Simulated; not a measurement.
# The cost of calculations on AlGeSiH3F

AlGeSiH3F has 7 atoms, and is taken here with a charge of +1 and with spin multiplicity 1. A run at the CCSD(T)/def2-SVP level (97 basis functions) needed 7.8 s, on 1 thread of an Intel Xeon 6975P-C (Granite Rapids). Every run below took under ten seconds.

Neighbour distances include: Ge–Si 2.43 Å, Al–Ge 2.45 Å, Al–Si 2.77 Å, Al–F 1.65 Å. Single points, run with an electronic-structure code. Each run used 1 thread of an Intel Xeon 6975P-C (Granite Rapids).
- MP2 (def2-TZVPP, 205 functions; 20 frozen orbitals): 6.6 s; energy −2707.91332 hartree, correlation energy −0.67430 hartree
- CCSD(T) (def2-SVP, 97 functions; 20 frozen orbitals): 7.8 s; energy −2707.25458 hartree, correlation energy −0.60167 hartree

No cost ratio is given, since the runs differ in settings.

The CCSD(T)/def2-SVP run was launched with `dft run input.yaml --threads 1 --pin off --max-ram 2610MiB --events-out events.jsonl --progress --plain --runs-dir runs`.

Times are wall-clock times, each measured once on a host shared with other jobs, which makes it rough. The times of the program are those of a development build of December 2026. Unless noted, its times include a search for a lower state from other starts. Results belong to these settings; their convergence is not shown here.
